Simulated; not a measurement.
# AuGe at 10 levels of theory: results, times and hardware

AuGe has 2 atoms, and is taken here with a charge of +1 and with spin multiplicity 3, which need not be its ground state. A run at the CCSDT(Q)/def2-SVP level (64 basis functions) took 5.4 min, on 1 thread of an Intel Xeon at 2.5 GHz. Every run below took under ten minutes.

Neighbour distances: Au–Ge 2.29 Å. Single points, computed with an electronic-structure code. Settings: def2-SVP (64 functions); unrestricted; core potential. Each run used 1 thread of an Intel Xeon at 2.5 GHz.

| Method | Energy (hartree) | Correlation energy (hartree) | Wall time | Notes |
| --- | --- | --- | --- | --- |
| PBE | −2211.85830 | – | 24 s |  |
| r²SCAN | −2212.17828 | – | 16 s |  |
| HF | −2209.60790 | – | 13 s |  |
| B3LYP | −2212.22389 | – | 12 s |  |
| PBE0 | −2211.86317 | – | 11 s |  |
| ωB97M-V | −2211.93263 | – | 38 s |  |
| B2PLYP | −2211.47526 | – | 23 s | 18 frozen orbitals |
| RPA@PBE | −2210.00919 | −0.44455 | 33 s | 18 frozen orbitals |
| CCSD(T) | −2209.91324 | −0.30534 | 2.1 min | 18 frozen orbitals |
| CCSDT(Q) | −2209.91418 | −0.30627 | 5.4 min | 18 frozen orbitals |

No ratio to PBE is drawn for the higher levels, because of searches for a lower state. CCSDT(Q) lies 0.94 millihartree below CCSD(T). A busy host probably lengthened several of these runs.

The CCSDT(Q) run was launched with `dft run in.yaml --threads 1 --pin off --events-out ev --progress --plain --max-ram 2393MiB`.

Each time is the wall time of a single run on a host shared with other jobs, which makes it rough. The program was a development build of December 2026, and later builds may differ in speed. Unless noted, its times include a search for a lower state from other starts. The results hold for the settings shown, and need not be converged.
